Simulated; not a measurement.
# How long does r²SCAN take for BN2H4F?

BN2H4F (SMILES F.[H]N=BN) has 8 atoms, and is taken here as neutral and with spin multiplicity 1. A run at the r²SCAN-D4/def2-SVP level (76 basis functions) took 1.3 s, on 1 thread of an Arm Neoverse V2. Every run below took under ten seconds.

Neighbour distances: B–N 1.27 to 1.36 Å, F–H 0.98 Å, N–H 1.00 Å. No bond of normal length joins BN2H3 and HF, which come within 1.54 Å. Single points, computed with an electronic-structure code. Each one ran with 1 thread of an Arm Neoverse V2.

| Method | Basis | Energy (hartree) | Wall time | Notes |
| --- | --- | --- | --- | --- |
| r²SCAN-D4 | def2-SVP (76 functions) | −236.34130 | 1.3 s | no search from other starts |
| HF | STO-3G (24 functions) | −232.17519 | 0.10 s |  |

No cost ratio is given, since the runs differ in settings.

The r²SCAN-D4/def2-SVP run was launched with `dft run input.yaml --threads 1 --pin off --max-ram 2610MiB --events-out events.jsonl --progress --plain --runs-dir runs`.

Each time is the wall time of a single run on a host shared with other jobs, which makes it rough. The times of the program are those of a development build of December 2026. Unless noted, its times include a search for a lower state from other starts. The results hold for the settings shown, and need not be converged.
